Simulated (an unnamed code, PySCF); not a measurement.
# C7H7OS at 3 levels of theory: results, times and hardware

C7H7OS has 16 atoms, and is taken here with a charge of +1 and with spin multiplicity 1. An NMR calculation at the PBE0/pcSseg-1 level (195 basis functions) finished in PySCF, on 1 thread of an Arm Neoverse V1.

Neighbour distances: C–S 1.70 to 1.75 Å, C–O 1.14 Å, C–C 1.37 to 1.88 Å, C–H 1.07 to 1.09 Å. Single points, computed with the unnamed code. Hardware for each run: 4 threads of an Arm Neoverse V1.
- r²SCAN-D4 (def2-SVP, 165 functions; no search from other starts): 3.3 s; energy −743.45958 hartree
- HF (STO-3G, 56 functions): 0.30 s; energy −732.66701 hartree

Another geometry was used too. Neighbour distances: C–S 1.70 to 1.75 Å, C–O 1.14 Å, C–C 1.37 to 1.87 Å, C–H 1.07 to 1.09 Å. NMR calculation, run with PySCF 2.14.0 (with in-house routines). Settings: pcSseg-1 (195 functions); density fitting; continuum solvent, acetone; PBE0. Result: mean C shielding 70.9 ppm, mean H shielding 26.10 ppm, HOMO–LUMO gap 5.23 eV.

The r²SCAN-D4/def2-SVP run was launched with `dft run input.yaml --threads 4 --pin off --max-ram 7830MiB --events-out events.jsonl --progress --plain --runs-dir runs`.

Times are wall-clock times, each measured once on a shared host, where other jobs can slow it. The times of the unnamed code are those of a development build of December 2026. Unless noted, its times include a search for a lower state from other starts. The results hold for the settings shown, and need not be converged.
